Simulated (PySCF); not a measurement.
# What PBE0 and HSE06 cost for C4H7NO

C4H7NO (SMILES [H]N=CC1CCO1) has 13 atoms, and is taken here as neutral and with spin multiplicity 1. An NMR calculation at the HSE06/pcSseg-1 level (137 basis functions) finished in 22 s in PySCF, on 1 thread of an Arm Neoverse V1. Every run below took under a minute.

Neighbour distances include: C–O 1.43 Å, C–N 1.25 Å, C–C 1.50 to 1.54 Å, N–H 1.02 Å. NMR calculations, run with PySCF 2.14.0 (with in-house routines). Settings: pcSseg-1 (137 functions); density fitting. Hardware for each run: 1 thread of an Arm Neoverse V1.
- HSE06: 22 s; mean C shielding 97.5 ppm, mean H shielding 26.15 ppm, HOMO–LUMO gap 6.45 eV
- PBE0 (continuum solvent, acetone): 11 s; mean C shielding 96.1 ppm, mean H shielding 26.03 ppm, HOMO–LUMO gap 7.28 eV

No cost ratio is given, since the runs differ in settings.

Times are wall-clock times, each measured once on a host shared with other jobs, which makes it rough. The results hold for the settings shown, and need not be converged.
